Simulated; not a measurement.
# NHSeO at 2 levels of theory: results, times and hardware

NHSeO (SMILES [nH]1o[se]1) has 4 atoms, and is taken here as neutral and with spin multiplicity 1. A run at the r²SCAN-D4/def2-SVP level (65 basis functions) finished in 1.7 s, on 1 thread of an AMD EPYC (Zen 3).

Neighbour distances: Se–O 1.80 Å, N–Se 1.83 Å, N–O 1.40 Å, N–H 1.03 Å. Single points, computed with an electronic-structure code. Each one ran with 1 thread of an AMD EPYC (Zen 3).

| Method | Basis | Energy (hartree) | Wall time | Notes |
| --- | --- | --- | --- | --- |
| r²SCAN-D4 | def2-SVP (65 functions) | −2531.51857 | 1.7 s | no search from other starts |
| HF | STO-3G (29 functions) | −2501.60464 | 0.40 s |  |

No cost ratio is given, since the runs differ in settings.

The r²SCAN-D4/def2-SVP run was launched with `dft run input.yaml --threads 1 --pin off --max-ram 2610MiB --events-out events.jsonl --progress --plain --runs-dir runs`.

Each time is the wall time of a single run on a host shared with other jobs, which makes it rough. The program was a development build of December 2026, and later builds may differ in speed. Unless noted, its times include a search for a lower state from other starts. The results hold for the settings shown, and need not be converged.
